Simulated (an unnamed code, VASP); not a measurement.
# What PBE and PBE0 cost for ScF3

The system is a periodic cell of composition ScF3. A run at the PBE0 level (24 atoms, 6×6×2 k mesh) needed 6.6 min in the unnamed code, on 6 threads of an Intel Xeon Platinum 8488C (Sapphire Rapids). Every run below took under ten minutes.

Starting cell: 24 atoms, edges of 7.816, 7.816 and 8.023 Å, angles of 90°, 90° and 120°, 17.69 Å³ per atom. Relaxations of the atoms, computed with the unnamed code. Further output: populations and field gradients. Settings: a 4×4×3 k mesh; no spin polarisation. Each one ran with 4 threads of an Arm Neoverse V2.

| Method | Basis | Gap (eV) | Wall time | Notes |
| --- | --- | --- | --- | --- |
| PBE | PAW, 420 eV | 6.31 | 43 s |  |
| r²SCAN | PAW, 500 eV | 7.03 | 1.7 min | also fields on a grid |

No cost ratio is given, since the runs differ in settings.

The cell is the same as at the start above. Single points with forces, stress and field gradients, run with VASP 6.6.1. Settings: no spin polarisation.

| Method | Basis | k mesh | Gap (eV) | Pressure (GPa) | Largest force (eV/Å) | Hardware |
| --- | --- | --- | --- | --- | --- | --- |
| PBE | PAW (F, Sc_sv), 520 eV | 3×3×3 | 6.29 | 3.1 | 0.082 | 1 MPI rank, Intel Xeon Platinum 8559C (Emerald Rapids) |
| r²SCAN | PAW (F, Sc_sv), 580 eV | 4×4×3 | 7.06 | 1.2 | 0.017 | 1 × NVIDIA H100 + 1 MPI rank, AMD EPYC 7R13 (Zen 3) |

Another cell: 24 atoms, edges of 7.840, 7.840 and 8.067 Å, angles of 90°, 90° and 120°, 17.89 Å³ per atom. Single point with forces, stress, DOS, Bader charges, populations and fields on a grid, computed with the unnamed code. Settings: plane waves to 420 eV with PAW (an earlier set); a 6×6×2 k mesh; no spin polarisation. PBE0 took 6.6 min on 6 threads of an Intel Xeon Platinum 8488C (Sapphire Rapids). Result: gap 9.59 eV, pressure 0.1 GPa, largest force 0.017 eV/Å.

The PBE0 run was launched with `dft run input.yaml --threads 6 --pin off --max-ram 14336MiB --backend cpu --events-out ev --progress --plain --runs-dir out`.

Each time is the wall time of a single run on a shared host, where other jobs can slow it. Other jobs may have used the GPU too. The unnamed code was a development build of December 2026, and later builds may differ in speed. Gaps are read on the k mesh, which can miss the band edges. Results belong to these settings; their convergence is not shown here.
